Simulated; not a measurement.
How long does r²SCAN take for RhPdF3?

The system is a crystal of composition RhPdF3. A run at the r²SCAN level (10 atoms, 12×12×4 k mesh) finished in 5.7 min, on 1 thread of an Arm Neoverse V1. Every run below took under ten minutes.

Cell: 10 atoms, space group P6/mmm, edges of 4.495, 4.495 and 8.049 Å, angles of 90°, 90° and 120°, 14.08 Å³ per atom. Single points with forces, stress and populations, computed with an electronic-structure code. Settings: spin-polarised. Each one ran with 1 thread of an Arm Neoverse V1.

Method  Basis        k mesh   Gap (eV)  Pressure (GPa)  Largest force (eV/Å)  Net moment (μB)  Wall time
PBE     PAW, 420 eV  6×6×4    none      −0.1            0.006                 4.23             61 s
r²SCAN  PAW, 500 eV  12×12×4  none      −4.2            0.236                 5.16             5.7 min

No ratio is drawn from the two times, since the runs differ in settings.

The r²SCAN run was launched with:
    dft run input.yaml --threads 1 --pin off --max-ram 2560MiB --backend cpu --events-out ev --progress --plain --runs-dir out

Each time is the wall time of a single run on a host shared with other jobs, which makes it rough. The program was a development build of December 2026, and later builds may differ in speed. With spin, its times can include a search for a lower state. Some runs may not have reached the lowest state. The results hold for the settings shown, and need not be converged.
